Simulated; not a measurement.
# The cost of calculations on Si7O16

The system is a supercell of composition Si7O16 with a charge of −1 per cell. A run at the HSE06 level (23 atoms, 1×1×1 shifted k mesh) needed 37 s, on 8 threads of an Intel Xeon Platinum 8259CL (Cascade Lake), building on an earlier run. Every run below took under a minute.

Cell: 23 atoms, edges of 8.726, 8.726 and 7.186 Å, angles of 65.7°, 65.7° and 48.6°, 15.93 Å³ per atom. Single points with forces, run with an electronic-structure code. Settings: a 1×1×1 shifted k mesh; spin-polarised; total moment held. Hardware for each run: 8 threads of an Intel Xeon Platinum 8259CL (Cascade Lake).

| Method | Basis | Gap (eV) | Largest force (eV/Å) | Net moment (μB) | Wall time | Notes |
| --- | --- | --- | --- | --- | --- | --- |
| PBE | PAW (an earlier set), 550 eV | 0.82 | 0.029 | 3.00 | 4.5 s |  |
| r²SCAN | PAW (an earlier set), 500 eV | 1.24 | 0.686 | 3.00 | 7.3 s |  |
| HSE06 | PAW (an earlier set), 420 eV | 2.09 | 1.356 | 3.00 | 37 s | started from an earlier run; also populations, field gradients and analysis of states |

No ratio to PBE is drawn for r²SCAN or HSE06, since the runs differ in settings.

The HSE06 run was launched with `dft run input.yaml --threads 8 --pin off --max-ram 18841MiB --backend cpu --events-out ev --progress --plain --runs-dir out`.

Each time is the wall time of a single run on a shared host, where other jobs can slow it. The program was a development build of December 2026, and later builds may differ in speed. With spin, its times can include a search for a lower state. Gaps lie between the cell's highest filled and lowest empty level on the k mesh. The 1×1×1 mesh is coarse, and a denser one would cost more. The results hold for the settings shown, and need not be converged.
